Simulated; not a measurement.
# TaH2O2ClF2 at 2 levels of theory: results, times and hardware

TaH2O2ClF2 has 8 atoms, and is taken here as neutral and with spin multiplicity 1. A geometry optimisation at the B3LYP/def2-SVP level (116 basis functions) needed 39 s, on 2 threads of an Arm Neoverse V2.

Neighbour distances at the start: Ta–Cl 2.47 Å, Ta–F 1.93 Å, Ta–O 2.02 Å, O–H 1.01 Å. Geometry optimisation, run with an electronic-structure code. Settings: def2-SVP (116 functions); core potential. B3LYP took 39 s on 2 threads of an Arm Neoverse V2. Result: energy −868.48159 hartree, dipole 3.53 D.

Neighbour distances at the start: Ta–Cl 2.47 Å, Ta–F 1.93 Å, Ta–O 2.02 Å, O–H 1.01 Å. Geometry optimisation, run with an electronic-structure code. Settings: def2-SVP (116 functions); core potential. LDA took 18 s on 2 threads of an Arm Neoverse V1. Result: energy −864.53070 hartree, dipole 3.08 D.

The B3LYP run was launched with `dft run input.yaml --threads 2 --pin off --max-ram 3072MiB --backend cpu --events-out ev --progress --plain --runs-dir out`.

Times are wall-clock times, each measured once on a shared host, where other jobs can slow it. The times of the program are those of a development build of December 2026. Unless noted, its times include a search for a lower state from other starts. The results hold for the settings shown, and need not be converged.
